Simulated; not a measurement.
# What PBE and B3LYP cost for C26H36O8

C26H36O8 (SMILES CCC(C)(CC(C)(CC(C)(C)C(=O)OCc1ccccc1)C(=O)OC)C(=O)OC1CCOC1=O) has 70 atoms, and is taken here as neutral and with spin multiplicity 1. A run at the B3LYP-D4/def2-SVP level (656 basis functions) needed 9.0 s, on one NVIDIA H100 GPU and 2 threads of an AMD EPYC 7R13 (Zen 3), building on an earlier run. Every run below took under a minute.

Neighbour distances: C–O 1.20 to 1.45 Å, C–C 1.40 to 1.57 Å, C–H 1.10 to 1.11 Å. Single points, computed with an electronic-structure code. Settings: no search from other starts. Each one ran with one NVIDIA H100 GPU and 2 threads of an AMD EPYC 7R13 (Zen 3).

| Method | Basis | Energy (hartree) | HOMO–LUMO gap (eV) | Dipole (D) | Wall time | Notes |
| --- | --- | --- | --- | --- | --- | --- |
| BLYP-D4 | def2-SVP (656 functions) | −1612.64844 | 4.59 | – | 8.0 s | density fitting; started from an earlier run |
| PBE-D4 | def2-SVP (656 functions) | −1611.25656 | 4.58 | 3.78 | 11 s | density fitting; started from an earlier run; also forces |
| r²SCAN-D4 | def2-SVP (656 functions) | −1612.24951 | 5.05 | – | 9.0 s | density fitting; started from an earlier run |
| HF | 6-31G (378 functions) | −1603.73790 | 12.58 | – | 7.5 s |  |
| B3LYP-D4 | def2-SVP (656 functions) | −1613.24185 | 6.34 | – | 9.0 s | density fitting; started from an earlier run |
| BHLYP-D4 | def2-SVP (656 functions) | −1612.24993 | 8.65 | – | 9.0 s | density fitting; started from an earlier run |
| PBE0-D4 | def2-SVP (656 functions) | −1611.36816 | 6.74 | 3.97 | 8.6 s | density fitting; started from an earlier run; also forces |

No ratio to PBE-D4/def2-SVP is drawn for the higher levels, because of different settings or a start from an earlier run.

The B3LYP-D4/def2-SVP run was launched with `dft run in.yaml --threads 2 --pin off --events-out ev --progress --plain --max-ram 22528MiB --backend cuda --devices 0, --max-vram 18GiB`.

Each time is the wall time of a single run on a host shared with other jobs, which makes it rough. Other jobs may have used the GPU too. The program was a development build of December 2026, and later builds may differ in speed. The results hold for the settings shown, and need not be converged.
